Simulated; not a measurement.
# Timings for C5H5Cl3: r²SCAN, CCSD(T) and more

C5H5Cl3 (SMILES C=C=C(CCl)C(Cl)Cl) has 13 atoms, and is taken here as neutral and with spin multiplicity 1. A run at the CCSD(T)/def2-SVP level (149 basis functions) needed 44 s, on 4 threads of an Arm Neoverse V1. Every run below took under a minute.

Neighbour distances: C–Cl 1.78 to 1.82 Å, C–C 1.31 to 1.51 Å, C–H 1.10 Å. Single points, run with an electronic-structure code. Hardware for each run: 4 threads of an Arm Neoverse V1.

| Method | Basis | Energy (hartree) | Correlation energy (hartree) | Wall time | Notes |
| --- | --- | --- | --- | --- | --- |
| MP2 | def2-TZVPP (351 functions) | −1572.15768 | −1.37432 | 23 s | 20 frozen orbitals |
| CCSD(T) | def2-SVP (149 functions) | −1571.27284 | −1.17984 | 44 s | 20 frozen orbitals |

No cost ratio is given, since the runs differ in settings.

Another geometry was used too. Neighbour distances: C–Cl 1.77 to 1.80 Å, C–C 1.29 to 1.50 Å, C–H 1.08 to 1.09 Å. Single point, computed with an electronic-structure code. Settings: def2-SVP (149 functions); no search from other starts. r²SCAN-D4 took 3.3 s on 4 threads of an Arm Neoverse V1. Result: energy −1573.29748 hartree.

The CCSD(T)/def2-SVP run was launched with `dft run input.yaml --threads 4 --pin off --max-ram 7830MiB --events-out events.jsonl --progress --plain --runs-dir runs`.

Times are wall-clock times, each measured once on a shared host, where other jobs can slow it. The program was a development build of December 2026, and later builds may differ in speed. Unless noted, its times include a search for a lower state from other starts. Results belong to these settings; their convergence is not shown here.
